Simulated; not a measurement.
# How long does r²SCAN take for HgH2SO5?

The system is a periodic cell of composition HgH2SO5. A run at the r²SCAN level (36 atoms, 3×3×5 k mesh) needed 4.8 min, on 1 thread of an Arm Neoverse V1.

Cell: 36 atoms, space group Pna2_1, edges of 8.053, 9.135 and 5.553 Å, angles of 90°, 11.35 Å³ per atom. Single points with forces, stress, populations and field gradients, computed with an electronic-structure code. Settings: a 3×3×5 k mesh; no spin polarisation. Each run used 1 thread of an Arm Neoverse V1.
- PBE (plane waves to 420 eV with PAW): 2.8 min; gap 1.94 eV, pressure 0.8 GPa, largest force 0.474 eV/Å
- r²SCAN (plane waves to 500 eV with PAW): 4.8 min; gap 2.39 eV, pressure −4.6 GPa, largest force 0.599 eV/Å

No cost ratio is given, since the runs differ in settings.

The r²SCAN run was launched with `dft run input.yaml --threads 1 --pin off --max-ram 2560MiB --backend cpu --events-out ev --progress --plain --runs-dir out`.

Times are wall-clock times, each measured once on a shared host, where other jobs can slow it. The program was a development build of December 2026, and later builds may differ in speed. Gaps are read on the k mesh, which can miss the band edges. The results hold for the settings shown, and need not be converged.
